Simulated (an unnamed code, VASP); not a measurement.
# Au14: results and run times by method

The system is an interface cell of composition Au14. A relaxation of the atoms and part of the cell at the r²SCAN level (14 atoms, 12×4×5 k mesh) took 14 min in the unnamed code, on 4 threads of an Intel Xeon 6975P-C (Granite Rapids).

Starting cell: 14 atoms, edges of 2.916, 8.749 and 11.483 Å, angles of 90°. Relaxation of the atoms and part of the cell, computed with the unnamed code. Further output: fields on a grid. Settings: plane waves to 500 eV with PAW (an earlier set); a 12×4×5 k mesh; no spin polarisation. r²SCAN took 14 min on 4 threads of an Intel Xeon 6975P-C (Granite Rapids). Result: no gap.

Another structure of this composition: 14 atoms, edges of 2.940, 8.821 and 10.658 Å, angles of 90°. Single point with forces and stress, computed with VASP 6.6.1. Settings: plane waves to 400 eV with PAW (Au); a 12×4×5 k mesh; no spin polarisation; PBE. Result: no gap.

The r²SCAN run was launched with `dft run input.yaml --threads 4 --pin off --max-ram 12288MiB --backend cpu --events-out ev --progress --plain --runs-dir out`.

Each time is the wall time of a single run on a shared host, where other jobs can slow it. The times of the unnamed code are those of a development build of December 2026. The results hold for the settings shown, and need not be converged.
